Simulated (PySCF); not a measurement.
What WP04 and PBE0 cost for C3H3F2O2

C3H3F2O2 (SMILES [O+]#CCOC(F)F) has 10 atoms, and is taken here with a charge of +1 and with spin multiplicity 1. A TDDFT calculation at the PBE0/def2-SVPD level (176 basis functions) finished in 17 s in PySCF, on 1 thread of an Arm Neoverse V1. Every run below took under a minute.

Neighbour distances: C–F 1.34 to 1.36 Å, C–O 1.11 to 1.41 Å, C–C 1.42 Å, C–H 1.10 to 1.12 Å. TDDFT calculations with polarisability, computed with PySCF 2.14.0 (with in-house routines). Settings: def2-SVPD (176 functions); density fitting. Each one ran with 1 thread of an Arm Neoverse V1.

Method  Lowest singlet excitation (eV)  HOMO–LUMO gap (eV)  Wall time  Notes
PBE0    5.31                            6.90                17 s       6 singlets and 2 triplets
WP04    4.79                            5.51                15 s       6 singlets

No ratio is drawn from the two times, since the runs differ in settings.

Each time is the wall time of a single run on a host shared with other jobs, which makes it rough. The results hold for the settings shown, and need not be converged.
